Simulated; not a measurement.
# Timings for Li8TeO6: PBE and r²SCAN

The system is a crystal of composition Li8TeO6. A run at the r²SCAN level (15 atoms, 5×5×5 k mesh) took 19 s, on 1 thread of an Intel Xeon 6975P-C (Granite Rapids). Every run below took under a minute.

Cell: 15 atoms, space group R-3, edges of 6.225 Å, angles of 53.5°, 9.65 Å³ per atom. Single points with forces, stress, populations and field gradients, computed with an electronic-structure code. Settings: a 5×5×5 k mesh; no spin polarisation. Each one ran with 1 thread of an Intel Xeon 6975P-C (Granite Rapids).

| Method | Basis | Gap (eV) | Pressure (GPa) | Largest force (eV/Å) | Wall time | Notes |
| --- | --- | --- | --- | --- | --- | --- |
| PBE | PAW, 420 eV | 2.75 | −0.8 | 0.022 | 8.0 s |  |
| r²SCAN | PAW, 500 eV | 3.01 | −3.8 | 0.121 | 19 s | also fields on a grid |

No ratio is drawn from the two times, since the runs differ in settings.

The r²SCAN run was launched with `dft run input.yaml --threads 1 --pin off --max-ram 2560MiB --backend cpu --events-out ev --progress --plain --runs-dir out`.

Times are wall-clock times, each measured once on a host shared with other jobs, which makes it rough. The times of the program are those of a development build of December 2026. Gaps are read on the k mesh, which can miss the band edges. Results belong to these settings; their convergence is not shown here.
